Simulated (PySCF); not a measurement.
Timings for C3H6N2O2Si: B97-2 and PBE0

C3H6N2O2Si (SMILES COc1nnc([SiH3])o1) has 14 atoms, and is taken here as neutral and with spin multiplicity 1. An NMR calculation at the PBE0/pcSseg-1 level (173 basis functions) needed 19 s in PySCF, on 1 thread of an Arm Neoverse V2. Every run below took under a minute.

Neighbour distances include: Si–C 1.88 Å, C–O 1.31 to 1.42 Å, N–N 1.37 Å, C–N 1.29 to 1.30 Å. NMR calculations, computed with PySCF 2.14.0 (with in-house routines). Settings: pcSseg-1 (173 functions); density fitting. Each run used 1 thread of an Arm Neoverse V2.

Method  Mean C shielding (ppm)  Mean H shielding (ppm)  HOMO–LUMO gap (eV)  Wall time  Notes
B97-2   54.3                    27.13                   6.55                18 s
PBE0    51.6                    26.88                   6.86                19 s       continuum solvent, chloroform

No ratio is drawn from the two times, since the runs differ in settings.

Each time is the wall time of a single run on a host shared with other jobs, which makes it rough. Results belong to these settings; their convergence is not shown here.
